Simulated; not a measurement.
# NaNH: results and run times by method

NaNH has 3 atoms, and is taken here as neutral and with spin multiplicity 4, which need not be its ground state. A run at the CCSD(T)/def2-QZVPP level (145 basis functions) finished in 26 s, on 4 threads of an Arm Neoverse V2. Every run below took under a minute.

Neighbour distances: Na–N 2.14 Å, N–H 1.03 Å. Single points, run with an electronic-structure code. Settings: def2-QZVPP (145 functions); unrestricted.

| Method | Energy (hartree) | Correlation energy (hartree) | Wall time | Hardware | Notes |
| --- | --- | --- | --- | --- | --- |
| BLYP | −217.50639 | – | 3.0 s | 1 thread, Arm Neoverse V2 |  |
| PBE | −217.33413 | – | 2.9 s | 1 thread, Arm Neoverse V2 |  |
| B97M-V | −217.47132 | – | 10 s | 1 thread, Arm Neoverse V2 |  |
| r²SCAN | −217.46035 | – | 5.0 s | 1 thread, Arm Neoverse V2 |  |
| HF | −216.83163 | – | 2.4 s | 1 thread, Arm Neoverse V2 |  |
| B3LYP | −217.53644 | – | 3.0 s | 1 thread, Arm Neoverse V2 |  |
| PBE0 | −217.35566 | – | 2.6 s | 1 thread, Arm Neoverse V2 |  |
| ωB97M-V | −217.47719 | – | 11 s | 1 thread, Arm Neoverse V2 |  |
| B2PLYP | −217.36104 | – | 4.6 s | 1 thread, Arm Neoverse V2 | 6 frozen orbitals |
| CCSD(T) | −217.00238 | −0.17074 | 26 s | 4 threads, Arm Neoverse V2 | 6 frozen orbitals |

No ratio to PBE is drawn for the higher levels, because of different hardware or searches for a lower state.

The CCSD(T) run was launched with `dft run in.yaml --threads 4 --pin off --events-out ev --progress --plain --max-ram 9574MiB`.

Each time is the wall time of a single run on a shared host, where other jobs can slow it. The program was a development build of December 2026, and later builds may differ in speed. Unless noted, its times include a search for a lower state from other starts. Results belong to these settings; their convergence is not shown here.
